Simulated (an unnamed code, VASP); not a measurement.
# How long does r²SCAN take for Rb2BaO2?

The system is a crystal of composition Rb2BaO2. A relaxation of cell and atoms at the r²SCAN+rVV10 level (5 atoms, 8×8×8 k mesh) finished in 2.5 min in the unnamed code, on 2 threads of an Arm Neoverse V2.

Starting cell: 5 atoms, space group Immm, edges of 6.281 Å, angles of 146.1°, 112.4° and 77.8°, 25.03 Å³ per atom. Relaxation of cell and atoms, computed with the unnamed code. Settings: plane waves to 500 eV with PAW; an 8×8×8 k mesh; no spin polarisation. r²SCAN+rVV10 took 2.5 min on 2 threads of an Arm Neoverse V2. Result: relaxed volume 24.08 Å³/atom, gap 1.27 eV.

The cell is the same as at the start above. Single point with forces and stress, run with VASP 6.6.1. Settings: plane waves to 600 eV with PAW (Ba_sv, O, Rb_sv); a 6×6×6 k mesh; no spin polarisation; PBEsol. Result: gap 0.45 eV, pressure 1.1 GPa, largest force 0.294 eV/Å.

The r²SCAN+rVV10 run was launched with `dft run input.yaml --threads 2 --pin off --max-ram 2211MiB --backend cpu --events-out ev --progress --plain --runs-dir out`.

Each time is the wall time of a single run on a host shared with other jobs, which makes it rough. The times of the unnamed code are those of a development build of December 2026. Gaps are read on the k mesh, which can miss the band edges. Results belong to these settings; their convergence is not shown here.
